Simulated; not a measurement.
# How long does CCSD(T) take for CH7BOSSi?

CH7BOSSi has 12 atoms, and is taken here as neutral and with spin multiplicity 1. A run at the CCSD(T)/def2-TZVPP level (275 basis functions) needed 3.4 min, on 4 threads of an Arm Neoverse V1. Every run below took under five minutes.

Neighbour distances include: Si–S 2.28 Å, Si–O 1.64 Å, B–S 2.13 Å, B–Si 1.95 Å. Single points, computed with an electronic-structure code. Hardware for each run: 4 threads of an Arm Neoverse V1.

| Method | Basis | Energy (hartree) | Correlation energy (hartree) | HOMO–LUMO gap (eV) | Dipole (D) | Wall time | Notes |
| --- | --- | --- | --- | --- | --- | --- | --- |
| PBE-D4 | def2-TZVPP (275 functions) | −829.72258 | – | 4.59 | 0.45 | 3.0 s | also forces |
| r²SCAN-D4 | def2-TZVPP (275 functions) | −830.08677 | – | 5.12 | 0.44 | 6.5 s | also forces |
| B3LYP-D4 | def2-TZVPP (275 functions) | −830.27874 | – | 6.13 | 0.45 | 6.0 s | also forces |
| PBE0-D4 | def2-TZVPP (275 functions) | −829.79731 | – | 6.55 | – | 4.0 s |  |
| ωB97X-V | def2-TZVPP (275 functions) | −830.06562 | – | 10.73 | – | 10 s |  |
| B2PLYP | def2-TZVPP (275 functions) | −829.84914 | – | – | – | 7.0 s | 13 frozen orbitals |
| MP2 | def2-QZVPP (521 functions) | −829.00787 | −0.89940 | – | – | 30 s | 13 frozen orbitals |
| CCSD(T) | def2-TZVPP (275 functions) | −829.00762 | −0.92601 | – | – | 3.4 min | 13 frozen orbitals |

With matching settings and hardware, r²SCAN-D4/def2-TZVPP took about 2.2 times as long as PBE-D4/def2-TZVPP, and B3LYP-D4/def2-TZVPP about 2.0 times. No ratio to PBE-D4/def2-TZVPP is drawn for the other higher levels, since the runs differ in settings.

The CCSD(T)/def2-TZVPP run was launched with `dft run in.yaml --threads 4 --pin off --events-out ev --progress --plain --max-ram 10444MiB`.

Each time is the wall time of a single run on a host shared with other jobs, which makes it rough. The times of the program are those of a development build of December 2026. Unless noted, its times include a search for a lower state from other starts. The results hold for the settings shown, and need not be converged.
